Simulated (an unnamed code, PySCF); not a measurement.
# What PBE and CCSD(T) cost for PF

PF has 2 atoms, and is taken here with a charge of +1 and with spin multiplicity 2. A run at the CCSD(T)/def2-QZVPP level (127 basis functions) needed 8.5 s in the unnamed code, on 4 threads of an Arm Neoverse V1. Every run below took under five minutes.

Neighbour distances: P–F 1.59 Å. Single points, computed with the unnamed code.

| Method | Basis | Energy (hartree) | Correlation energy (hartree) | Wall time | Hardware | Notes |
| --- | --- | --- | --- | --- | --- | --- |
| PBE | 6-31G (22 functions) | −440.46537 | – | 0.51 s | 1 thread, Arm Neoverse V2 | unrestricted |
| r²SCAN | 6-31G (22 functions) | −440.64005 | – | 1.4 s | 1 thread, Arm Neoverse V2 | unrestricted |
| HF | 6-31G (22 functions) | −439.72356 | – | 0.15 s | 1 thread, Arm Neoverse V2 | unrestricted |
| B3LYP | 6-31G (22 functions) | −440.72811 | – | 0.48 s | 1 thread, Arm Neoverse V2 | unrestricted |
| PBE0 | 6-31G (22 functions) | −440.48209 | – | 0.45 s | 1 thread, Arm Neoverse V2 | unrestricted |
| ωB97M-V | 6-31G (22 functions) | −440.67196 | – | 2.0 s | 1 thread, Arm Neoverse V2 | unrestricted |
| B2PLYP | 6-31G (22 functions) | −440.48419 | – | 0.78 s | 1 thread, Arm Neoverse V2 | 6 frozen orbitals; unrestricted |
| RPA@PBE | 6-31G (22 functions) | −439.97508 | −0.28149 | 0.66 s | 1 thread, Arm Neoverse V2 | 6 frozen orbitals; unrestricted |
| SC-NEVPT2(3,3) | STO-3G (14 functions) | −434.74114 | – | 0.18 s | 1 thread, Arm Neoverse V2 | frozen core; restricted open-shell; also forces |
| CCSD(T) | 6-31G (22 functions) | −439.90286 | −0.17931 | 0.51 s | 1 thread, Arm Neoverse V2 | 6 frozen orbitals; unrestricted |
| CCSD(T) | def2-QZVPP (127 functions) | −440.29128 | −0.40101 | 8.5 s | 4 threads, Arm Neoverse V1 | 6 frozen orbitals; unrestricted |
| CCSDT(Q) | 6-31G (22 functions) | −439.90418 | −0.18062 | 3.0 s | 1 thread, Arm Neoverse V2 | 6 frozen orbitals; unrestricted |
| CCSDTQ | 6-31G (22 functions) | −439.90396 | −0.18039 | 35 s | 1 thread, Arm Neoverse V2 | 6 frozen orbitals; unrestricted |
| CCSDTQ | cc-pVDZ (32 functions) | −440.10599 | −0.29264 | 71 s | 1 × NVIDIA H100 + 2 threads, AMD EPYC 7R13 (Zen 3) | 6 frozen orbitals; unrestricted |
| full CI | 6-31G (22 functions) | −439.90390 | – | 2.6 min | 1 thread, Arm Neoverse V2 | 6 frozen orbitals; restricted open-shell |

No ratio to PBE/6-31G is drawn for the higher levels, because of different hardware or settings or searches for a lower state. CCSDTQ/6-31G lies 1.10 millihartree below CCSD(T)/6-31G.

Another geometry was used too. Neighbour distances: P–F 1.51 Å. Single points, run with PySCF 2.14.0. Settings: def2-TZVPP (73 functions); unrestricted; density fitting. Hardware for each run: 1 thread of an Intel Xeon at 2.3 GHz.

| Method | Energy (hartree) | Correlation energy (hartree) | Notes |
| --- | --- | --- | --- |
| PBE-D4 | −440.60705 | – |  |
| r²SCAN-D4 | −440.78416 | – |  |
| B3LYP-D4 | −440.87518 | – |  |
| PBE-QIDH | −440.52814 | – | 6 frozen orbitals |
| MP2 | −440.22423 | −0.33889 | 6 frozen orbitals |
| CCSD(T) | −440.25249 | −0.36715 | 6 frozen orbitals |

MP2 gives 92 % of the correlation energy of CCSD(T).

The CCSD(T)/def2-QZVPP run was launched with `dft run in.yaml --threads 4 --pin off --events-out ev --progress --plain --max-ram 9574MiB`.

Times are wall-clock times, each measured once on a host shared with other jobs, which makes it rough. Other jobs may have used the GPU too. The unnamed code was a development build of December 2026, and later builds may differ in speed. Unless noted, its times include a search for a lower state from other starts. The results hold for the settings shown, and need not be converged.
